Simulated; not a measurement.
# Zn18Al14N14O18 at 2 levels of theory: results, times and hardware

The system is an interface cell of composition Zn18Al14N14O18. A run at the HSE06 level (64 atoms, 3×4×1 k mesh) took 2.3 min, on one NVIDIA H100 GPU and 4 threads of an AMD EPYC 7R13 (Zen 3). Every run below took under five minutes.

Cell: 64 atoms, edges of 4.984, 3.114 and 45.168 Å, angles of 90°. Single points with forces, populations and analysis of states, run with an electronic-structure code. Settings: a 3×4×1 k mesh; no spin polarisation. Hardware for each run: one NVIDIA H100 GPU and 4 threads of an AMD EPYC 7R13 (Zen 3).

| Method | Basis | Gap (eV) | Largest force (eV/Å) | Wall time | Notes |
| --- | --- | --- | --- | --- | --- |
| r²SCAN | PAW, 500 eV | 1.41 | 0.171 | 7.5 s | also fields on a grid |
| HSE06 | PAW, 420 eV | 2.26 | 0.220 | 2.3 min |  |

No cost ratio is given, since the runs differ in settings.

The HSE06 run was launched with `dft run in.yaml --threads 4 --pin off --max-ram 61750MiB --runs-dir r --events-out ev --progress --plain --backend cuda --devices 0, --max-vram 37GiB`.

Each time is the wall time of a single run on a host shared with other jobs, which makes it rough. Other jobs may have used the GPU too. The times of the program are those of a development build of December 2026. Gaps lie between the cell's highest filled and lowest empty level on the k mesh. Results belong to these settings; their convergence is not shown here.
